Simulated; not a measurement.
# How long does HSE06 take for Cd49Se47?

The system is a supercell of composition Cd49Se47 with a charge of −1 per cell. A run at the HSE06 level (96 atoms, 1×1×1 shifted k mesh) needed 6.4 min, on one NVIDIA GB200 GPU and 8 threads of an Arm Neoverse V2.

Cell: 96 atoms, edges of 12.907, 14.903 and 14.042 Å, angles of 90°, 28.13 Å³ per atom. Single point with forces, populations and analysis of states, computed with an electronic-structure code. Settings: plane waves to 420 eV with PAW; a 1×1×1 shifted k mesh; spin-polarised; symmetry off. HSE06 took 6.4 min on one NVIDIA GB200 GPU and 8 threads of an Arm Neoverse V2. Result: largest force 0.190 eV/Å.

At one k point in this cell, the results of HSE06 may be off.

Starting cell: 96 atoms, edges of 12.907, 14.903 and 14.042 Å, angles of 90°, 28.13 Å³ per atom. Its atoms' positions may differ from those above. Relaxation of the atoms, computed with an electronic-structure code. Further output: populations. Settings: plane waves to 420 eV with PAW; a 1×1×1 shifted k mesh; spin-polarised; symmetry off. PBEsol took 41 s on one NVIDIA GB200 GPU and 8 threads of an Arm Neoverse V2. Result: gap 0.06 eV, net moment 0.89 μB.

The HSE06 run was launched with `dft run in.yaml --threads 8 --pin off --max-ram 118750MiB --runs-dir r --events-out ev --progress --plain --backend cuda --devices 0, --max-vram 170GiB`.

Each time is the wall time of a single run on a host shared with other jobs, which makes it rough. Other jobs may have used the GPU too. The program was a development build of December 2026, and later builds may differ in speed. With spin, its times can include a search for a lower state. Gaps lie between the cell's highest filled and lowest empty level on the k mesh. Some runs may not have reached the lowest state. Results belong to these settings; their convergence is not shown here.
